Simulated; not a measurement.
# How long does CCSD(T) take for CoO2?

CoO2 has 3 atoms, and is taken here with a charge of −1 and with spin multiplicity 5, which need not be its ground state. A run at the CCSD(T)/def2-TZVPPD level (147 basis functions) needed 61 s, on 4 threads of an Arm Neoverse N1, building on an earlier run. Every run below took under five minutes.

Neighbour distances: Co–O 1.68 Å. Single points, run with an electronic-structure code. Settings: unrestricted; no search from other starts. Each one ran with 4 threads of an Arm Neoverse N1.

| Method | Basis | Energy (hartree) | Correlation energy (hartree) | Wall time | Notes |
| --- | --- | --- | --- | --- | --- |
| PBE-D4 | def2-TZVPD (128 functions) | −1532.95189 | – | 10 s | started from an earlier run |
| r²SCAN-D4 | def2-TZVPD (128 functions) | −1533.24091 | – | 26 s | started from an earlier run |
| HF | STO-3G (28 functions) | −1513.98488 | – | 0.40 s |  |
| B3LYP-D4 | def2-TZVPD (128 functions) | −1533.35197 | – | 7.5 s | started from an earlier run |
| LC-ωPBE | def2-TZVPD (128 functions) | −1533.00119 | – | 28 s | started from an earlier run |
| ωB97M-V | def2-TZVPD (128 functions) | −1533.17287 | – | 2.2 min | started from an earlier run |
| B2PLYP | def2-TZVPD (128 functions) | −1533.01094 | – | 28 s | 7 frozen orbitals; started from an earlier run |
| MP2 | def2-TZVPD (128 functions) | −1532.14644 | −1.03212 | 3.6 s | 7 frozen orbitals; started from an earlier run |
| RPA@PBE | def2-TZVPD (128 functions) | −1532.53819 | −1.58162 | 18 s | 7 frozen orbitals; started from an earlier run |
| CCSD(T) | def2-TZVPPD (147 functions) | −1532.30675 | −1.18668 | 61 s | 7 frozen orbitals; started from an earlier run |

No ratio to PBE-D4/def2-TZVPD is drawn for the higher levels, because of different settings or a start from an earlier run. The highest filled level lies above zero in at least one run, where the extra charge is then held only by the finite basis. ⟨S²⟩ of the unrestricted determinant reaches 7.38, against 6.00 for a pure spin state. The T1 diagnostic reaches 0.058, so coupled cluster is less dependable here than usual.

The CCSD(T)/def2-TZVPPD run was launched with `dft run in.yaml --threads 4 --pin off --events-out ev --progress --plain --max-ram 3916MiB`.

Times are wall-clock times, each measured once on a host shared with other jobs, which makes it rough. The program was a development build of December 2026, and later builds may differ in speed. Results belong to these settings; their convergence is not shown here.
